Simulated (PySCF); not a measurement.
How long does PBE0 take for C6H8B2?

C6H8B2 has 16 atoms, and is taken here as neutral and with spin multiplicity 1. An NMR calculation at the PBE0/pcSseg-1 level (176 basis functions) finished in 26 s in PySCF, on 1 thread of an Arm Neoverse V1. Every run below took under a minute.

Neighbour distances: C–C 1.20 to 1.46 Å, B–C 1.54 to 1.85 Å, C–H 1.05 to 1.10 Å, B–H 1.17 Å. NMR calculation with field gradients, computed with PySCF 2.14.0 (with in-house routines). Settings: pcSseg-1 (176 functions); density fitting. PBE0 took 26 s on 1 thread of an Arm Neoverse V1. Result: mean C shielding 118.1 ppm, mean H shielding 27.21 ppm, HOMO–LUMO gap 6.47 eV.

Another geometry was used too. Neighbour distances: C–C 1.20 to 1.46 Å, B–C 1.54 to 1.84 Å, C–H 1.05 to 1.10 Å, B–H 1.17 Å. Single point, run with PySCF 2.14.0 (with in-house routines). Settings: def2-SVP (152 functions); density fitting; continuum solvent, benzene. B3LYP took 15 s on 1 thread of an Arm Neoverse N1. Result: energy −282.76902 hartree, HOMO–LUMO gap 6.05 eV, dipole 2.64 D.

Each time is the wall time of a single run on a shared host, where other jobs can slow it. Results belong to these settings; their convergence is not shown here.
